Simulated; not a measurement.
# What r²SCAN and CCSD(T) cost for C5H8P2Si

C5H8P2Si (SMILES Cc1cpc([SiH3])pc1) has 16 atoms, and is taken here as neutral and with spin multiplicity 1. A run at the CCSD(T)/def2-SVP level (164 basis functions) took 46 s, on 4 threads of an Arm Neoverse V1. Every run below took under a minute.

Neighbour distances include: C–P 1.74 to 1.75 Å, Si–C 1.89 Å, C–C 1.40 to 1.52 Å, Si–H 1.49 Å. Single points, computed with an electronic-structure code. Each run used 4 threads of an Arm Neoverse V1.
- MP2 (def2-TZVPP, 393 functions; 20 frozen orbitals): 20 s; energy −1165.70409 hartree, correlation energy −1.23014 hartree
- CCSD(T) (def2-SVP, 164 functions; 20 frozen orbitals): 46 s; energy −1165.04130 hartree, correlation energy −1.11666 hartree

No ratio is drawn from the two times, since the runs differ in settings.

Another geometry was used too. Neighbour distances include: C–P 1.73 to 1.74 Å, Si–C 1.90 Å, C–C 1.39 to 1.50 Å, Si–H 1.46 to 1.47 Å. Single point, run with an electronic-structure code. Settings: def2-SVP (164 functions); no search from other starts. r²SCAN-D4 took 2.7 s on 4 threads of an Arm Neoverse V1. Result: energy −1166.88557 hartree.

The CCSD(T)/def2-SVP run was launched with `dft run input.yaml --threads 4 --pin off --max-ram 7830MiB --events-out events.jsonl --progress --plain --runs-dir runs`.

Each time is the wall time of a single run on a shared host, where other jobs can slow it. The times of the program are those of a development build of December 2026. Unless noted, its times include a search for a lower state from other starts. The results hold for the settings shown, and need not be converged.
